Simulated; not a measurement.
# The cost of calculations on B8Bi

B8Bi has 9 atoms, and is taken here with a charge of −1 and with spin multiplicity 1. A run at the CCSD(T)/def2-SVPD level (192 basis functions) took 41 s, on 4 threads of an AMD EPYC 7R43 (Zen 3), building on an earlier run. Every run below took under a minute.

Neighbour distances: B–Bi 2.24 Å, B–B 1.53 to 1.91 Å. Single points, run with an electronic-structure code. Settings: no search from other starts; core potential. Each run used 4 threads of an AMD EPYC 7R43 (Zen 3).

| Method | Basis | Energy (hartree) | Correlation energy (hartree) | HOMO–LUMO gap (eV) | Wall time | Notes |
| --- | --- | --- | --- | --- | --- | --- |
| PBE-D4 | def2-TZVPD (352 functions) | −413.17100 | – | 1.00 | 8.0 s | started from an earlier run; also forces |
| r²SCAN-D4 | def2-TZVPD (352 functions) | −413.40978 | – | 1.14 | 11 s | started from an earlier run |
| PBE0-D4 | def2-TZVPD (352 functions) | −413.16316 | – | 2.27 | 15 s | started from an earlier run |
| r²SCAN0-D4 | def2-TZVPD (352 functions) | −413.32859 | – | 2.36 | 15 s | started from an earlier run |
| r²SCANh-D4 | def2-TZVPD (352 functions) | −413.37679 | – | 1.63 | 15 s | started from an earlier run |
| PBE-QIDH | def2-TZVPD (352 functions) | −412.88430 | – | – | 23 s | 12 frozen orbitals; started from an earlier run |
| MP2 | def2-TZVPD (352 functions) | −412.16842 | −1.27935 | – | 19 s | 12 frozen orbitals; started from an earlier run |
| RPA@HF | def2-mTZVPP (188 functions) | −411.76339 | −0.89531 | – | 4.4 s | 12 frozen orbitals |
| CCSD(T) | def2-SVPD (192 functions) | −411.59915 | −0.91964 | – | 41 s | 12 frozen orbitals; started from an earlier run |

No ratio to PBE-D4/def2-TZVPD is drawn for the higher levels, since the runs differ in settings.

The CCSD(T)/def2-SVPD run was launched with `dft run in.yaml --threads 4 --pin off --events-out ev --progress --plain --max-ram 4787MiB`.

Each time is the wall time of a single run on a host shared with other jobs, which makes it rough. The times of the program are those of a development build of December 2026. Results belong to these settings; their convergence is not shown here.
